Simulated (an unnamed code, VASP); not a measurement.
# What r²SCAN cost for BaCd2P2

The system is a crystal of composition BaCd2P2. A relaxation of cell and atoms at the r²SCAN+rVV10 level (10 atoms, 4×4×4 k mesh) needed 47 s in the unnamed code, on 4 threads of an Arm Neoverse V2.

Starting cell: 10 atoms, space group I4/mcm, edges of 6.991 Å, angles of 106.9°, 106.9° and 114.7°, 26.13 Å³ per atom. Relaxation of cell and atoms, run with the unnamed code. Settings: plane waves to 500 eV with PAW; a 4×4×4 k mesh; no spin polarisation. r²SCAN+rVV10 took 47 s on 4 threads of an Arm Neoverse V2. Result: relaxed volume 26.73 Å³/atom, gap 0.69 eV.

Starting cell: 10 atoms, space group I4/mcm, edges of 7.036 Å, angles of 115.8°, 115.8° and 97.5°, 25.97 Å³ per atom. Relaxation of cell and atoms, computed with VASP 6.6.1. Settings: plane waves to 500 eV with PAW (Ba_sv, Cd, P); a 4×4×4 k mesh; no spin polarisation; PBEsol. Result: relaxed volume 26.58 Å³/atom, gap 0.32 eV.

A busy host probably lengthened the run of PBEsol.

The r²SCAN+rVV10 run was launched with `dft run input.yaml --threads 4 --pin off --max-ram 4608MiB --backend cpu --events-out ev --progress --plain --runs-dir out`.

Each time is the wall time of a single run on a host shared with other jobs, which makes it rough. The unnamed code was a development build of December 2026, and later builds may differ in speed. Gaps are read on the k mesh, which can miss the band edges. The results hold for the settings shown, and need not be converged.
